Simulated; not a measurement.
# What HF and r²SCAN cost for CH2BFIn

CH2BFIn has 6 atoms, and is taken here as neutral and with spin multiplicity 2. A run at the r²SCAN-D4/def2-SVP level (78 basis functions) took 7.5 s, on 1 thread of an Intel Xeon at 2.5 GHz (Skylake/Cascade Lake). Every run below took under a minute.

Neighbour distances: In–F 2.07 Å, B–C 1.38 Å, C–H 1.08 to 1.09 Å. No bond of normal length joins CH2B and InF, which come within 2.59 Å. Single points, computed with an electronic-structure code. Settings: unrestricted. Hardware for each run: 1 thread of an Intel Xeon at 2.5 GHz (Skylake/Cascade Lake).
- r²SCAN-D4 (def2-SVP, 78 functions; no search from other starts; core potential): 7.5 s; energy −353.89248 hartree
- HF (STO-3G, 44 functions): 11 s; energy −5843.62979 hartree

No ratio is drawn from the two times, since the runs differ in settings. ⟨S²⟩ of the unrestricted determinant reaches 1.07, against 0.75 for a pure spin state.

The r²SCAN-D4/def2-SVP run was launched with `dft run input.yaml --threads 1 --pin off --max-ram 2610MiB --events-out events.jsonl --progress --plain --runs-dir runs`.

Times are wall-clock times, each measured once on a host shared with other jobs, which makes it rough. The times of the program are those of a development build of December 2026. Unless noted, its times include a search for a lower state from other starts. The results hold for the settings shown, and need not be converged.
